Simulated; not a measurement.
# Timings for Ga33As31: PBEsol and HSE06

The system is a supercell of composition Ga33As31 with a charge of +1 per cell. A run at the HSE06 level (64 atoms, 1×1×1 shifted k mesh) took 2.2 min, on one NVIDIA GB300 GPU and 8 threads of an Arm Neoverse V2.

Cell: 64 atoms, edges of 11.320 Å, angles of 90°, 22.67 Å³ per atom. Single point with forces, populations and analysis of states, computed with an electronic-structure code. Settings: plane waves to 420 eV with PAW; a 1×1×1 shifted k mesh; spin-polarised; symmetry off. HSE06 took 2.2 min on one NVIDIA GB300 GPU and 8 threads of an Arm Neoverse V2. Result: largest force 0.375 eV/Å.

At one k point in this cell, the results of HSE06 may be off.

Starting cell: 64 atoms, edges of 11.320 Å, angles of 90°, 22.67 Å³ per atom. Its atoms' positions may differ from those above. Relaxation of the atoms, computed with an electronic-structure code. Further output: populations. Settings: plane waves to 420 eV with PAW; a 1×1×1 shifted k mesh; spin-polarised; symmetry off. PBEsol took 14 s on one NVIDIA GB300 GPU and 8 threads of an Arm Neoverse V2. Result: gap 0.14 eV, net moment 1.00 μB.

The HSE06 run was launched with `dft run in.yaml --threads 8 --pin off --max-ram 118750MiB --runs-dir r --events-out ev --progress --plain --backend cuda --devices 0,`.

Times are wall-clock times, each measured once on a shared host, where other jobs can slow it. Other jobs may have used the GPU too. The times of the program are those of a development build of December 2026. With spin, its times can include a search for a lower state. Gaps lie between the cell's highest filled and lowest empty level on the k mesh. The results hold for the settings shown, and need not be converged.
